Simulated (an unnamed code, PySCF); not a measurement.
SiH2OF4 at 12 levels of theory: results, times and hardware

SiH2OF4 has 8 atoms, and is taken here as neutral and with spin multiplicity 1. A run at the CCSD(T)/def2-TZVPP level (225 basis functions) took 1.7 min in the unnamed code, on 8 threads of an Arm Neoverse V1.

Neighbour distances: Si–F 1.57 to 1.88 Å, Si–O 1.75 Å, O–H 0.96 to 1.16 Å. The geometry comes from a search for a transition state. Single points, computed with the unnamed code. Each run used 8 threads of an Arm Neoverse V1.

Method     Basis                       Energy (hartree)  Correlation energy (hartree)  HOMO–LUMO gap (eV)  Wall time  Notes
LDA        def2-TZVPP (225 functions)  −761.55433        –                             –                   0.65 s
PBE-D4     def2-TZVPP (225 functions)  −765.16141        –                             –                   1.0 s
B97M-V     def2-TZVPP (225 functions)  −765.51923        –                             –                   3.9 s
r²SCAN-D4  def2-TZVPP (225 functions)  −765.54894        –                             –                   2.0 s
HF         STO-3G (36 functions)       −752.78311        –                             –                   0.10 s
B3LYP-D4   def2-TZVPP (225 functions)  −765.79003        –                             –                   1.4 s
PBE0-D4    def2-TZVPP (225 functions)  −765.18580        –                             11.14               1.4 s
ωB97M-V    def2-TZVPP (225 functions)  −765.63541        –                             –                   3.6 s
PBE-QIDH   def2-TZVPP (225 functions)  −765.05234        –                             –                   2.6 s      10 frozen orbitals
MP2        def2-QZVPP (415 functions)  −764.72785        −1.51647                      –                   8.5 s      10 frozen orbitals
RPA@PBE    def2-TZVPP (225 functions)  −765.15860        −2.06108                      –                   2.5 s      10 frozen orbitals
CCSD(T)    def2-TZVPP (225 functions)  −764.60899        −1.43012                      –                   1.7 min    10 frozen orbitals

At the same numerical settings on the same kind of machine, PBE-QIDH/def2-TZVPP took about 2.6 times as long as PBE-D4/def2-TZVPP, RPA@PBE/def2-TZVPP about 2.5 times and CCSD(T)/def2-TZVPP about 100 times. No ratio to PBE-D4/def2-TZVPP is drawn for MP2/def2-QZVPP, since the runs differ in settings.

Neighbour distances: Si–F 1.57 to 1.88 Å, Si–O 1.75 Å, O–H 0.96 to 1.16 Å. The geometry comes from a search for a transition state. Single points, run with PySCF 2.14.0. Settings: def2-TZVPP (225 functions); density fitting. Hardware for each run: 2 threads of an AMD EPYC 9R45 (Zen 5).

Method     Energy (hartree)  Correlation energy (hartree)  HOMO–LUMO gap (eV)  Dipole (D)  Notes
PBE-D4     −765.16153        –                             8.11                3.90
r²SCAN-D4  −765.54905        –                             9.35                3.99
ωB97M-V    −765.63550        –                             15.13               4.04
PBE-QIDH   −765.05218        –                             –                   –           10 frozen orbitals
MP2        −764.56520        −1.38655                      –                   –           10 frozen orbitals
CCSD(T)    −764.60972        −1.43107                      –                   –           10 frozen orbitals

MP2 gives 97 % of the correlation energy of CCSD(T).

The CCSD(T)/def2-TZVPP (unnamed code) run was launched with:
    dft run in.yaml --threads 8 --pin off --events-out ev --progress --plain --max-ram 19148MiB

Each time is the wall time of a single run on a shared host, where other jobs can slow it. The unnamed code was a development build of December 2026, and later builds may differ in speed. Unless noted, its times include a search for a lower state from other starts. The results hold for the settings shown, and need not be converged.
